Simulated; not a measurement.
# Timings for Sn8CO16: PBE, HSE06 and more

The system is a supercell of composition Sn8CO16. A run at the HSE06 level (25 atoms, 1×1×1 shifted k mesh) finished in 26 s, on 8 threads of an Arm Neoverse V1, building on an earlier run. Every run below took under a minute.

Cell: 25 atoms, edges of 6.827, 6.827 and 6.476 Å, angles of 90°, 12.07 Å³ per atom. Single points with forces, computed with an electronic-structure code. Settings: a 1×1×1 shifted k mesh; no spin polarisation. Each run used 8 threads of an Arm Neoverse V1.
- PBE (plane waves to 550 eV with PAW (an earlier set)): 3.7 s; gap 0.71 eV, largest force 0.037 eV/Å
- r²SCAN (plane waves to 500 eV with PAW (an earlier set)): 4.8 s; gap 0.91 eV, largest force 0.584 eV/Å
- HSE06 (plane waves to 420 eV with PAW (an earlier set); started from an earlier run; also populations and analysis of states): 26 s; gap 1.61 eV, largest force 0.530 eV/Å

No ratio to PBE is drawn for r²SCAN or HSE06, since the runs differ in settings. At one k point in this cell, the results of HSE06 may be off.

The HSE06 run was launched with `dft run input.yaml --threads 8 --pin off --max-ram 18841MiB --backend cpu --events-out ev --progress --plain --runs-dir out`.

Each time is the wall time of a single run on a host shared with other jobs, which makes it rough. The times of the program are those of a development build of December 2026. Gaps lie between the cell's highest filled and lowest empty level on the k mesh. The 1×1×1 mesh is coarse, and a denser one would cost more. The results hold for the settings shown, and need not be converged.
